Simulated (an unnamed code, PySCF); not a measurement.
What r²SCAN cost for C3H7GeN3

C3H7GeN3 (SMILES Cc1cnn[n]1[GeH3]) has 14 atoms, and is taken here as neutral and with spin multiplicity 1.

Neighbour distances include: Ge–N 1.84 Å, N–N 1.27 to 1.35 Å, C–N 1.35 to 1.36 Å, C–C 1.38 to 1.48 Å. Single points, computed with the unnamed code. Hardware for each run: 4 threads of an Arm Neoverse V1.

Method     Basis                     Energy (hartree)  Wall time  Notes
r²SCAN-D4  def2-SVP (151 functions)  −2359.11982       2.5 s      no search from other starts
HF         STO-3G (55 functions)     −2329.27872       0.30 s

No cost ratio is given, since the runs differ in settings.

Neighbour distances include: Ge–N 1.84 Å, N–N 1.27 to 1.35 Å, C–N 1.35 to 1.36 Å, C–C 1.38 to 1.48 Å. NMR calculation with field gradients, computed with PySCF 2.14.0 (with in-house routines). Settings: pcSseg-1 (178 functions); density fitting; PBE0. Result: mean C shielding 89.8 ppm, mean H shielding 27.31 ppm, HOMO–LUMO gap 7.28 eV.

The r²SCAN-D4/def2-SVP run was launched with:
    dft run input.yaml --threads 4 --pin off --max-ram 7830MiB --events-out events.jsonl --progress --plain --runs-dir runs

Times are wall-clock times, each measured once on a shared host, where other jobs can slow it. The unnamed code was a development build of December 2026, and later builds may differ in speed. Unless noted, its times include a search for a lower state from other starts. Results belong to these settings; their convergence is not shown here.
